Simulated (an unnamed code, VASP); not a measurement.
# How long does r²SCAN take for HfGe?

The system is a crystal of composition HfGe. A relaxation of cell and atoms at the r²SCAN level (4 atoms, 12×12×8 k mesh) finished in 5.8 min in the unnamed code, on 1 thread of an Arm Neoverse V1.

Starting cell: 4 atoms, space group P6_3/mmc, edges of 4.613, 4.613 and 5.312 Å, angles of 90°, 90° and 120°, 24.47 Å³ per atom. Relaxation of cell and atoms, run with the unnamed code. Settings: plane waves to 500 eV with PAW; a 12×12×8 k mesh; no spin polarisation. r²SCAN took 5.8 min on 1 thread of an Arm Neoverse V1. Result: relaxed volume 24.47 Å³/atom, no gap.

Starting cell: 8 atoms, space group P6_3/mmc, edges of 3.750, 3.750 and 12.150 Å, angles of 90°, 90° and 120°, 18.50 Å³ per atom. Relaxation of cell and atoms, computed with VASP 6.6.1. Settings: plane waves to 520 eV with PAW (Ge_d, Hf_pv); a 5×5×2 k mesh; no spin polarisation; PBE. Result: relaxed volume 20.57 Å³/atom, no gap.

The r²SCAN run was launched with `dft run input.yaml --threads 1 --pin off --max-ram 2560MiB --backend cpu --events-out ev --progress --plain --runs-dir out`.

Times are wall-clock times, each measured once on a shared host, where other jobs can slow it. The times of the unnamed code are those of a development build of December 2026. Results belong to these settings; their convergence is not shown here.
